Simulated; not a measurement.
# Timings for GeSe2O6: PBE and r²SCAN

The system is a periodic cell of composition GeSe2O6. A run at the r²SCAN level (36 atoms, 3×3×3 k mesh) finished in 97 s, on 1 thread of an Arm Neoverse V1. Every run below took under five minutes.

Cell: 36 atoms, space group Pa-3, edges of 7.798 Å, angles of 90°, 13.17 Å³ per atom. Single points with forces, stress, populations and field gradients, computed with an electronic-structure code. Settings: a 3×3×3 k mesh; no spin polarisation. Each run used 1 thread of an Arm Neoverse V1.

| Method | Basis | Gap (eV) | Pressure (GPa) | Largest force (eV/Å) | Wall time |
| --- | --- | --- | --- | --- | --- |
| PBE | PAW, 420 eV | 3.31 | 6.1 | 0.641 | 52 s |
| r²SCAN | PAW, 500 eV | 3.97 | −0.7 | 0.239 | 97 s |

No cost ratio is given, since the runs differ in settings.

The r²SCAN run was launched with `dft run input.yaml --threads 1 --pin off --max-ram 2560MiB --backend cpu --events-out ev --progress --plain --runs-dir out`.

Each time is the wall time of a single run on a shared host, where other jobs can slow it. The program was a development build of December 2026, and later builds may differ in speed. Gaps are read on the k mesh, which can miss the band edges. Results belong to these settings; their convergence is not shown here.
